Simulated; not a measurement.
# C5H9Al at 2 levels of theory: results, times and hardware

C5H9Al (SMILES CCCC#[C][AlH2]) has 15 atoms, and is taken here as neutral and with spin multiplicity 1. A run at the r²SCAN-D4/def2-SVP level (133 basis functions) finished in 1.1 s, on 4 threads of an Intel Xeon Platinum 8375C (Ice Lake). Every run below took under ten seconds.

Neighbour distances: Al–C 1.93 Å, C–C 1.22 to 1.54 Å, Al–H 1.55 Å, C–H 1.09 Å. Single points, computed with an electronic-structure code. Each one ran with 4 threads of an Intel Xeon Platinum 8375C (Ice Lake).
- r²SCAN-D4 (def2-SVP, 133 functions; no search from other starts): 1.1 s; energy −437.94125 hartree
- HF (STO-3G, 43 functions): 0.16 s; energy −431.22947 hartree

No cost ratio is given, since the runs differ in settings.

The r²SCAN-D4/def2-SVP run was launched with `dft run input.yaml --threads 4 --pin off --max-ram 7830MiB --events-out events.jsonl --progress --plain --runs-dir runs`.

Each time is the wall time of a single run on a host shared with other jobs, which makes it rough. The program was a development build of December 2026, and later builds may differ in speed. Unless noted, its times include a search for a lower state from other starts. Results belong to these settings; their convergence is not shown here.
